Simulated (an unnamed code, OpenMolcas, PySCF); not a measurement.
The cost of calculations on C3H12GaN

C3H12GaN (SMILES [CH3][Ga-]([CH3])([CH3])[NH3+]) has 17 atoms, and is taken here as neutral and with spin multiplicity 1. A run at the CCSD(T)/def2-SVP level (148 basis functions) took 25 s in the unnamed code, on 4 threads of an Arm Neoverse V2.

Neighbour distances: Ga–N 2.19 Å, Ga–C 2.00 Å, N–H 1.01 Å, C–H 1.09 Å. Single points, run with the unnamed code. Each run used 4 threads of an Arm Neoverse V2.

Method        Basis                       Energy (hartree)  Correlation energy (hartree)  HOMO–LUMO gap (eV)  Dipole (D)  Wall time  Notes
LDA           def2-TZVPP (340 functions)  −2096.58593       –                             4.73                –           1.9 s
revPBE-D4     def2-TZVPP (340 functions)  −2101.08628       –                             4.69                –           3.0 s
B97M-V        def2-TZVPP (340 functions)  −2100.87550       –                             5.15                –           12 s
r²SCAN-D4     def2-TZVPP (340 functions)  −2101.13603       –                             5.67                4.46        7.0 s      also forces
CAM-B3LYP-D4  def2-TZVPP (340 functions)  −2101.28216       –                             8.80                –           6.0 s
HSE06-D4      def2-TZVPP (340 functions)  −2100.77757       –                             5.95                –           5.5 s
PBE0-D4       def2-TZVPP (340 functions)  −2100.79026       –                             6.72                –           4.7 s
PBE-QIDH      def2-TZVPP (340 functions)  −2100.42734       –                             –                   –           9.0 s      13 frozen orbitals
MP2           def2-TZVPP (340 functions)  −2099.40756       −1.02354                      –                   –           6.0 s      13 frozen orbitals
RPA@PBE       def2-TZVPP (340 functions)  −2100.01008       −1.69079                      –                   –           9.0 s      13 frozen orbitals
CCSD(T)       def2-SVP (148 functions)    −2098.87484       −0.93787                      –                   –           25 s       13 frozen orbitals

On like hardware and at like settings, PBE-QIDH/def2-TZVPP took about 4.9 times as long as LDA/def2-TZVPP, MP2/def2-TZVPP about 3.2 times and RPA@PBE/def2-TZVPP about 4.9 times. No ratio to LDA/def2-TZVPP is drawn for r²SCAN-D4/def2-TZVPP or CCSD(T)/def2-SVP, since the runs differ in settings.

Another geometry was used too. Neighbour distances: Ga–N 2.18 Å, Ga–C 2.00 Å, N–H 1.01 Å, C–H 1.09 Å. Single points, computed with OpenMolcas 26.06. Settings: 6-31G* (112 functions). Each run used 1 thread of an Arm Neoverse V2.

Method   Energy (hartree)  Correlation energy (hartree)  HOMO–LUMO gap (eV)  Dipole (D)  Notes
PBE      −2100.33407       –                             5.06                4.62        also forces
r²SCAN   −2100.75115       –                             6.02                4.65        also forces
HF       −2098.01199       –                             13.17               4.70        also forces
PBE0     −2100.41328       –                             7.24                4.64        also forces
B2PLYP   −2100.28260       –                             –                   –           13 frozen orbitals
MP2      −2098.82603       −0.81404                      –                   –           13 frozen orbitals
CCSD(T)  −2098.89377       −0.88178                      –                   –           13 frozen orbitals; Cholesky decomposition

Neighbour distances: Ga–N 2.19 Å, Ga–C 2.00 Å, N–H 1.01 Å, C–H 1.09 Å. Single points, run with PySCF 2.14.0. Settings: density fitting. Hardware for each run: 8 threads of an Intel Xeon 6975P-C (Granite Rapids).

Method     Basis                       Energy (hartree)  Correlation energy (hartree)  HOMO–LUMO gap (eV)  Dipole (D)  Notes
PBE-D4     def2-TZVPP (340 functions)  −2100.71833       –                             4.68                4.40
r²SCAN-D4  def2-TZVPP (340 functions)  −2101.13612       –                             5.67                4.46
PBE0-D4    def2-TZVPP (340 functions)  −2100.79039       –                             6.72                4.45
B2PLYP     def2-TZVPP (340 functions)  −2100.72076       –                             –                   –           13 frozen orbitals
MP2        def2-TZVPP (340 functions)  −2099.40728       −1.02334                      –                   –           13 frozen orbitals
CCSD(T)    def2-SVP (148 functions)    −2098.87509       −0.93823                      –                   –           13 frozen orbitals

The CCSD(T)/def2-SVP (unnamed code) run was launched with:
    dft run in.yaml --threads 4 --pin off --events-out ev --progress --plain --max-ram 11315MiB

Each time is the wall time of a single run on a shared host, where other jobs can slow it. The times of the unnamed code are those of a development build of December 2026. Unless noted, its times include a search for a lower state from other starts. The results hold for the settings shown, and need not be converged.
